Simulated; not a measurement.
# The cost of calculations on Hf16O31F

The system is a supercell of composition Hf16O31F with a charge of +1 per cell. A run at the r²SCAN level (48 atoms, 3×3×3 k mesh) finished in 6.1 min, on 4 threads of an Arm Neoverse V2.

Starting cell: 48 atoms, edges of 9.476, 8.498 and 9.476 Å, angles of 110.8°, 113.6° and 108.2°, 11.53 Å³ per atom. Relaxation of the atoms, computed with an electronic-structure code. Further output: populations, fields on a grid and field gradients. Settings: plane waves to 420 eV with PAW; a 3×4×3 k mesh; no spin polarisation. PBE took 15 min on 4 threads of an Intel Xeon Platinum 8259CL (Cascade Lake). Result: gap 4.14 eV.

Cell: 48 atoms, edges of 9.476, 8.498 and 9.476 Å, angles of 110.8°, 113.6° and 108.2°, 11.53 Å³ per atom. Its atoms' positions may differ from those above. Single point with forces, stress, populations and field gradients, computed with an electronic-structure code. Settings: plane waves to 500 eV with PAW; a 3×3×3 k mesh; no spin polarisation. r²SCAN took 6.1 min on 4 threads of an Arm Neoverse V2. Result: gap 4.66 eV, largest force 0.109 eV/Å.

The r²SCAN run was launched with `dft run input.yaml --threads 4 --pin off --max-ram 8192MiB --backend cpu --events-out ev --progress --plain --runs-dir out`.

Times are wall-clock times, each measured once on a host shared with other jobs, which makes it rough. The program was a development build of December 2026, and later builds may differ in speed. Gaps lie between the cell's highest filled and lowest empty level on the k mesh. The results hold for the settings shown, and need not be converged.
